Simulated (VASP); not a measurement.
# How long does HSE06 take for ThAs?

The system is a crystal of composition ThAs. A run at the HSE06 level (2 atoms, 6×6×6 k mesh) took 30 min in VASP, with 1 MPI rank on an Intel Xeon Platinum 8375C (Ice Lake).

Cell: 2 atoms, space group Pm-3m, edges of 3.650 Å, angles of 90°, 24.31 Å³ per atom. Single points, computed with VASP 6.6.1. Settings: no spin polarisation.
- PBE (plane waves to 500 eV with PAW (As, Th); 10×10×10 mesh): 25 s with 1 MPI rank on an Intel Xeon; no gap, pressure 0.2 GPa
- HSE06 (plane waves to 400 eV with PAW (As, Th); 6×6×6 mesh): 30 min with 1 MPI rank on an Intel Xeon Platinum 8375C (Ice Lake); no gap, pressure −0.7 GPa

No cost ratio is given, since the runs differ in hardware and settings. The time of HSE06 includes a first step with PBE, which took 9.3 s.

Each step of the HSE06 run was launched with `mpirun -np 1 vasp_std > vasp.out`.

Each time is the wall time of a single run on a host shared with other jobs, which makes it rough. The results hold for the settings shown, and need not be converged.
